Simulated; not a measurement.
# What PBE and HSE06 cost for Zn48O49

The system is a supercell of composition Zn48O49. A run at the HSE06 level (97 atoms, 1×1×1 shifted k mesh) finished in 38 s, on one NVIDIA GB200 GPU and 8 threads of an Arm Neoverse V2. Every run below took under five minutes.

Cell: 97 atoms, edges of 9.690, 11.189 and 10.429 Å, angles of 90°, 11.66 Å³ per atom. Single points with forces, populations and analysis of states, run with an electronic-structure code. Settings: a 1×1×1 shifted k mesh; no spin polarisation; symmetry off.
- LDA (plane waves to 420 eV with PAW): 24 s on one NVIDIA H100 GPU and 4 threads of an AMD EPYC 7R13 (Zen 3); gap 1.56 eV, largest force 0.221 eV/Å
- PBE (plane waves to 420 eV with PAW): 24 s on one NVIDIA H100 GPU and 4 threads of an AMD EPYC 7R13 (Zen 3); gap 1.64 eV, largest force 0.187 eV/Å
- r²SCAN (plane waves to 500 eV with PAW): 24 s on one NVIDIA H100 GPU and 4 threads of an AMD EPYC 7R13 (Zen 3); gap 2.07 eV, largest force 0.097 eV/Å
- HSE06 (plane waves to 420 eV with PAW): 38 s on one NVIDIA GB200 GPU and 8 threads of an Arm Neoverse V2; gap 3.35 eV, largest force 0.795 eV/Å
- PBE0 (plane waves to 420 eV with PAW): 2.2 min on one NVIDIA H100 GPU and 4 threads of an AMD EPYC 7R13 (Zen 3); gap 4.09 eV, largest force 0.795 eV/Å

No ratio to PBE is drawn for r²SCAN, HSE06 or PBE0, because of different hardware or settings or a GPU on a shared host. From PBE to HSE06 the gap goes from 1.64 to 3.35 eV.

The HSE06 run was launched with `dft run in.yaml --threads 8 --pin off --max-ram 118750MiB --runs-dir r --events-out ev --progress --plain --backend cuda --devices 0, --max-vram 170GiB`.

Each time is the wall time of a single run on a shared host, where other jobs can slow it. Other jobs may have used the GPU too. The times of the program are those of a development build of December 2026. Gaps lie between the cell's highest filled and lowest empty level on the k mesh. Results belong to these settings; their convergence is not shown here.
